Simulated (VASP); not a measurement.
# How long does r²SCAN take for Ga3Al4?

The system is a crystal of composition Ga3Al4. A run at the r²SCAN level (7 atoms, 14×14×14 k mesh) finished in 44 min in VASP, on one NVIDIA H100 GPU and 1 MPI rank on an AMD EPYC 7R13 (Zen 3).

Cell: 7 atoms, space group I4/mmm, edges of 14.802 Å, angles of 168.8°, 168.8° and 15.9°, 17.51 Å³ per atom. Single points with forces, stress and fields on a grid, computed with VASP 6.6.1. Settings: plane waves to 520 eV with PAW (Al, Ga_d); a 14×14×14 k mesh; no spin polarisation. Hardware for each run: one NVIDIA H100 GPU and 1 MPI rank on an AMD EPYC 7R13 (Zen 3).

| Method | Gap (eV) | Pressure (GPa) | Largest force (eV/Å) | Wall time |
| --- | --- | --- | --- | --- |
| PBE | none | 0.2 | 0.002 | 30 min |
| r²SCAN | none | −3.3 | 0.064 | 44 min |

No cost ratio is given, since the runs differ in settings. The time of r²SCAN includes a first step with PBE, which took 12 min.

Each step of the r²SCAN run was launched with `mpirun -np 1 vasp_std > vasp.out`.

Times are wall-clock times, each measured once on a host shared with other jobs, which makes it rough. Other jobs may have used the GPU too. The results hold for the settings shown, and need not be converged.
